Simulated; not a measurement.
# The cost of calculations on C5H9NS2

C5H9NS2 (SMILES CCCSSCC#N) has 17 atoms, and is taken here as neutral and with spin multiplicity 1. A run at the CCSD(T)/def2-SVP level (165 basis functions) finished in 57 s, on 4 threads of an Arm Neoverse V2. Every run below took under a minute.

Neighbour distances include: S–S 2.06 Å, C–S 1.82 to 1.83 Å, C–N 1.16 Å, C–C 1.45 to 1.52 Å. Single points, run with an electronic-structure code. Each run used 4 threads of an Arm Neoverse V2.

| Method | Basis | Energy (hartree) | Correlation energy (hartree) | Wall time | Notes |
| --- | --- | --- | --- | --- | --- |
| MP2 | def2-TZVPP (396 functions) | −1045.58396 | −1.38278 | 14 s | 16 frozen orbitals |
| CCSD(T) | def2-SVP (165 functions) | −1044.87041 | −1.23122 | 57 s | 16 frozen orbitals |

No ratio is drawn from the two times, since the runs differ in settings.

Another geometry was used too. Neighbour distances include: S–S 2.02 Å, C–S 1.83 to 1.86 Å, C–N 1.14 Å, C–C 1.43 to 1.52 Å. Single point, run with an electronic-structure code. Settings: def2-SVP (165 functions); no search from other starts. r²SCAN-D4 took 2.4 s on 4 threads of an Arm Neoverse V2. Result: energy −1046.43098 hartree.

The CCSD(T)/def2-SVP run was launched with `dft run input.yaml --threads 4 --pin off --max-ram 7830MiB --events-out events.jsonl --progress --plain --runs-dir runs`.

Each time is the wall time of a single run on a shared host, where other jobs can slow it. The program was a development build of December 2026, and later builds may differ in speed. Unless noted, its times include a search for a lower state from other starts. The results hold for the settings shown, and need not be converged.
